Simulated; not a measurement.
# Timings for LiGeSiH3ClF: HF and r²SCAN

LiGeSiH3ClF has 8 atoms, and is taken here as neutral and with spin multiplicity 1. A run at the r²SCAN-D4/def2-SVP level (106 basis functions) finished in 2.0 s, on 2 threads of an Arm Neoverse V2.

Neighbour distances include: Ge–Cl 2.33 Å, Ge–Si 2.44 Å, Li–Ge 2.98 Å, Li–Cl 2.22 Å. Single points, computed with an electronic-structure code. Each one ran with 2 threads of an Arm Neoverse V2.

| Method | Basis | Energy (hartree) | Wall time | Notes |
| --- | --- | --- | --- | --- |
| r²SCAN-D4 | def2-SVP (106 functions) | −2935.31193 | 2.0 s | no search from other starts |
| HF | STO-3G (49 functions) | −2899.17416 | 0.24 s |  |

No ratio is drawn from the two times, since the runs differ in settings.

The r²SCAN-D4/def2-SVP run was launched with `dft run input.yaml --threads 2 --pin off --max-ram 4350MiB --events-out events.jsonl --progress --plain --runs-dir runs`.

Each time is the wall time of a single run on a shared host, where other jobs can slow it. The times of the program are those of a development build of December 2026. Unless noted, its times include a search for a lower state from other starts. Results belong to these settings; their convergence is not shown here.
